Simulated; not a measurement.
# MgGe: results and run times by method

The system is a crystal of composition MgGe. A relaxation of cell and atoms at the r²SCAN level (4 atoms, 12×12×12 k mesh) took 5.5 min, on 1 thread of an Intel Xeon Platinum 8259CL (Cascade Lake). Every run below took under ten minutes.

Starting cell: 4 atoms, space group Cmcm, edges of 5.403, 5.403 and 3.801 Å, angles of 90°, 90° and 134.7°, 19.71 Å³ per atom. Relaxation of cell and atoms, computed with an electronic-structure code. Settings: plane waves to 500 eV with PAW; a 12×12×12 k mesh; no spin polarisation. r²SCAN took 5.5 min on 1 thread of an Intel Xeon Platinum 8259CL (Cascade Lake). Result: relaxed volume 19.69 Å³/atom, no gap.

Starting cell: 4 atoms, space group Cmcm, edges of 5.499, 5.499 and 3.871 Å, angles of 90°, 90° and 138.5°, 19.40 Å³ per atom. Relaxation of cell and atoms, computed with an electronic-structure code. Settings: plane waves to 420 eV with PAW; a 6×6×4 k mesh; no spin polarisation. PBE took 28 s on 1 thread of an Intel Xeon 6975P-C (Granite Rapids). Result: relaxed volume 20.94 Å³/atom, no gap.

The r²SCAN run was launched with `dft run input.yaml --threads 1 --pin off --max-ram 2560MiB --backend cpu --events-out ev --progress --plain --runs-dir out`.

Each time is the wall time of a single run on a host shared with other jobs, which makes it rough. The program was a development build of December 2026, and later builds may differ in speed. Results belong to these settings; their convergence is not shown here.
